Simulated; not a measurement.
# C21H18N2 at 2 levels of theory: results, times and hardware

C21H18N2 has 41 atoms, and is taken here with a charge of +1 and with spin multiplicity 2. A run at the PBE0-D4/def2-TZVP level (821 basis functions) finished in 15 s, on one NVIDIA H100 GPU and 2 threads of an AMD EPYC 7R13 (Zen 3). Every run below took under a minute.

Neighbour distances: C–N 1.17 to 1.45 Å, C–C 1.39 to 1.48 Å, C–H 1.10 to 1.11 Å. Single points, run with an electronic-structure code. Settings: unrestricted. Each one ran with one NVIDIA H100 GPU and 2 threads of an AMD EPYC 7R13 (Zen 3).

| Method | Basis | Energy (hartree) | Wall time | Notes |
| --- | --- | --- | --- | --- |
| PBE-D4 | STO-3G (133 functions) | −908.00083 | 11 s | also forces |
| PBE0-D4 | def2-TZVP (821 functions) | −919.58380 | 15 s | no search from other starts; density fitting |

No ratio is drawn from the two times, since the runs differ in settings.

The PBE0-D4/def2-TZVP run was launched with `dft run in.yaml --threads 2 --pin off --events-out ev --progress --plain --max-ram 22528MiB --backend cuda --devices 0, --max-vram 18GiB`.

Times are wall-clock times, each measured once on a host shared with other jobs, which makes it rough. Other jobs may have used the GPU too. The times of the program are those of a development build of December 2026. Unless noted, its times include a search for a lower state from other starts. Results belong to these settings; their convergence is not shown here.
